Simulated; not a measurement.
What PBEsol and HSE06 cost for In3Al13N16

The system is a periodic cell of composition In3Al13N16. A run at the HSE06 level (96 atoms, 1×1×1 k mesh) took 5.0 min, on 7 threads of an Arm Neoverse V2. Every run below took under ten minutes.

Cell: 96 atoms, space group P1, edges of 9.560, 11.070 and 10.258 Å, angles of 90°, 11.31 Å³ per atom. Single point with forces, populations and analysis of states, run with an electronic-structure code. Settings: plane waves to 420 eV with PAW; a 1×1×1 k mesh; no spin polarisation. HSE06 took 5.0 min on 7 threads of an Arm Neoverse V2. Result: gap 3.62 eV, largest force 0.196 eV/Å.

Starting cell: 96 atoms, space group P1, edges of 9.583, 11.065 and 10.245 Å, angles of 90°, 11.32 Å³ per atom. Relaxation of the atoms and part of the cell, computed with an electronic-structure code. Further output: populations. Settings: plane waves to 420 eV with PAW; a 1×1×1 shifted k mesh; no spin polarisation; symmetry off. PBEsol took 92 s on 7 threads of an Arm Neoverse V2. Result: relaxed volume 11.31 Å³/atom, gap 3.10 eV.

The HSE06 run was launched with:
    dft run in.yaml --threads 7 --pin off --max-ram 26600MiB --runs-dir r --events-out ev --progress --plain

Each time is the wall time of a single run on a host shared with other jobs, which makes it rough. The times of the program are those of a development build of December 2026. Gaps are read on the k mesh, which can miss the band edges. The results hold for the settings shown, and need not be converged.
